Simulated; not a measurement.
# Timings for CH3FMgO: PBE, CCSD and more

CH3FMgO (SMILES C[O][Mg][F]) has 7 atoms, and is taken here as neutral and with spin multiplicity 3, which need not be its ground state. A run at the CCSD/def2-SVPD level (111 basis functions) finished in 4.9 min, on 1 thread of an Arm Neoverse V2.

Neighbour distances: Mg–F 1.75 Å, Mg–O 1.75 Å, C–O 1.38 Å, C–H 1.10 Å. Single points, computed with an electronic-structure code. Settings: unrestricted. Each one ran with 1 thread of an Arm Neoverse V2.

| Method | Basis | Energy (hartree) | Correlation energy (hartree) | Wall time | Notes |
| --- | --- | --- | --- | --- | --- |
| PBE | def2-SVPD (111 functions) | −414.41026 | – | 2.6 min |  |
| SVWN5 | def2-SVPD (111 functions) | −412.27231 | – | 44 s |  |
| HF | def2-SVPD (111 functions) | −413.24381 | – | 63 s |  |
| B3LYP | 6-31G* (70 functions) | −414.97593 | – | 71 s |  |
| PBE0 | def2-SVPD (111 functions) | −414.42210 | – | 3.8 min |  |
| MP2 | def2-SVPD (111 functions) | −413.78257 | −0.53876 | 79 s | 4 frozen orbitals |
| CCSD | def2-SVPD (111 functions) | −413.81684 | −0.57303 | 4.9 min | 4 frozen orbitals |

No ratio to PBE/def2-SVPD is drawn for the higher levels, because of different settings or searches for a lower state. MP2/def2-SVPD gives 94 % of the correlation energy of CCSD/def2-SVPD.

The CCSD/def2-SVPD run was launched with `dft run job.yaml --threads 1 --pin off --max-ram 2610MiB --events-out events.jsonl --progress --plain --runs-dir runs`.

Each time is the wall time of a single run on a shared host, where other jobs can slow it. The times of the program are those of a development build of December 2026. Unless noted, its times include a search for a lower state from other starts. The results hold for the settings shown, and need not be converged.
